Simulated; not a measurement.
# CsOs2O6: results and run times by method

The system is a crystal of composition CsOs2O6. A relaxation of cell and atoms at the r²SCAN level (18 atoms, 6×6×6 k mesh) took 4.1 min, on 1 thread of an Arm Neoverse V1. Every run below took under five minutes.

Starting cell: 18 atoms, space group Fd-3m, edges of 7.206 Å, angles of 60°, 14.70 Å³ per atom. Relaxations of cell and atoms, run with an electronic-structure code. Settings: a 6×6×6 k mesh; no spin polarisation.
- PBE (plane waves to 420 eV with PAW): 87 s on 4 threads of an Intel Xeon at 2.7 GHz; relaxed volume 14.93 Å³/atom, no gap
- r²SCAN (plane waves to 500 eV with PAW): 4.1 min on 1 thread of an Arm Neoverse V1; relaxed volume 14.53 Å³/atom, no gap

No ratio is drawn from the two times, since the runs differ in hardware and settings.

The r²SCAN run was launched with `dft run input.yaml --threads 1 --pin off --max-ram 2560MiB --backend cpu --events-out ev --progress --plain --runs-dir out`.

Each time is the wall time of a single run on a host shared with other jobs, which makes it rough. The times of the program are those of a development build of December 2026. The results hold for the settings shown, and need not be converged.
